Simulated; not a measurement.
# How long does HSE06 take for Si47C48H2?

The system is a supercell of composition Si47C48H2. A run at the HSE06 level (97 atoms, 1×1×1 shifted k mesh) took 49 s, on one NVIDIA H100 GPU and 4 threads of an AMD EPYC 7R13 (Zen 3), building on an earlier run. Every run below took under a minute.

Cell: 97 atoms, edges of 10.718, 10.718 and 10.129 Å, angles of 90°, 90° and 120°, 10.39 Å³ per atom. Single points with forces, run with an electronic-structure code. Settings: spin-polarised; total moment held. Each run used one NVIDIA H100 GPU and 4 threads of an AMD EPYC 7R13 (Zen 3).

| Method | Basis | k mesh | Gap (eV) | Largest force (eV/Å) | Net moment (μB) | Wall time | Notes |
| --- | --- | --- | --- | --- | --- | --- | --- |
| PBE | PAW (an earlier set), 420 eV | 2×2×2 shifted | 0.63 | 0.039 | 2.00 | 16 s | started from an earlier run; also populations, field gradients and analysis of states |
| r²SCAN | PAW (an earlier set), 500 eV | 1×1×1 shifted | 1.28 | 0.277 | 2.00 | 5.1 s |  |
| HSE06 | PAW (an earlier set), 420 eV | 1×1×1 shifted | – | 0.291 | – | 49 s | started from an earlier run; also populations, field gradients and analysis of states |

No ratio to PBE is drawn for r²SCAN or HSE06, since the runs differ in settings. At one k point in this cell, the results of HSE06 may be off.

Each time is the wall time of a single run on a shared host, where other jobs can slow it. Other jobs may have used the GPU too. The times of the program are those of a development build of December 2026. With spin, its times can include a search for a lower state. Gaps lie between the cell's highest filled and lowest empty level on the k mesh. Results belong to these settings; their convergence is not shown here.
